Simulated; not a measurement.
# What PBE and CCSD(T) cost for ZrHSe2F2

ZrHSe2F2 has 6 atoms, and is taken here as neutral and with spin multiplicity 4, which need not be its ground state. A run at the CCSD(T)/def2-QZVPP level (403 basis functions) took 6.3 min, on one NVIDIA H100 GPU and 1 thread of an AMD EPYC 7R13 (Zen 3). Every run below took under ten minutes.

Neighbour distances: Zr–Se 2.59 to 3.02 Å, Zr–F 1.92 Å, Se–H 1.47 Å. Single points, computed with an electronic-structure code. Settings: unrestricted; core potential. Hardware for each run: one NVIDIA H100 GPU and 1 thread of an AMD EPYC 7R13 (Zen 3).

| Method | Basis | Energy (hartree) | Correlation energy (hartree) | Wall time | Notes |
| --- | --- | --- | --- | --- | --- |
| PBE | def2-TZVP (204 functions) | −5049.77277 | – | 11 s |  |
| r²SCAN | def2-TZVP (204 functions) | −5050.59192 | – | 16 s |  |
| B3LYP | def2-TZVP (204 functions) | −5050.75625 | – | 7.5 s |  |
| PBE0 | def2-TZVP (204 functions) | −5049.89483 | – | 14 s |  |
| ωB97M-V | def2-TZVP (204 functions) | −5050.26801 | – | 12 s |  |
| B2PLYP | def2-TZVP (204 functions) | −5049.57577 | – | 8.5 s | 34 frozen orbitals |
| MP2 | def2-QZVPP (403 functions) | −5047.00439 | −0.93636 | 31 s | 34 frozen orbitals |
| CCSD(T) | def2-TZVPP (228 functions) | −5046.88633 | −0.92545 | 40 s | 34 frozen orbitals |
| CCSD(T) | def2-QZVPP (403 functions) | −5047.06978 | −1.00175 | 6.3 min | 34 frozen orbitals |

No ratio to PBE/def2-TZVP is drawn for the higher levels, because of different settings or searches for a lower state. MP2/def2-QZVPP gives 93 % of the correlation energy of CCSD(T)/def2-QZVPP.

The CCSD(T)/def2-QZVPP run was launched with `dft run in.yaml --threads 1 --pin off --events-out ev --progress --plain --max-ram 15360MiB --backend cuda --devices 0, --max-vram 18GiB`.

Times are wall-clock times, each measured once on a host shared with other jobs, which makes it rough. Other jobs may have used the GPU too. The program was a development build of December 2026, and later builds may differ in speed. Unless noted, its times include a search for a lower state from other starts. The results hold for the settings shown, and need not be converged.
